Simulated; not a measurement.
# The cost of calculations on ReO3F

ReO3F has 5 atoms, and is taken here as neutral and with spin multiplicity 3, which need not be its ground state. A run at the PBE0-D4/def2-TZVP level (164 basis functions) finished in 7.5 s, on 4 threads of an Arm Neoverse V2. Every run below took under a minute.

Neighbour distances: Re–F 1.85 Å, Re–O 1.69 Å. Single points, run with an electronic-structure code. Settings: def2-TZVP (164 functions); unrestricted; no search from other starts; core potential. Each run used 4 threads of an Arm Neoverse V2.

| Method | Energy (hartree) | Wall time | Notes |
| --- | --- | --- | --- |
| PBE-D4 | −403.71076 | 5.5 s | started from an earlier run |
| r²SCAN-D4 | −403.86283 | 12 s | started from an earlier run |
| PBE0-D4 | −403.59906 | 7.5 s |  |

No ratio to PBE-D4 is drawn for r²SCAN-D4 or PBE0-D4, because of different settings or a start from an earlier run.

The PBE0-D4 run was launched with `dft run in.yaml --threads 4 --pin off --events-out ev --progress --plain --max-ram 3916MiB`.

Times are wall-clock times, each measured once on a shared host, where other jobs can slow it. The times of the program are those of a development build of December 2026. Results belong to these settings; their convergence is not shown here.
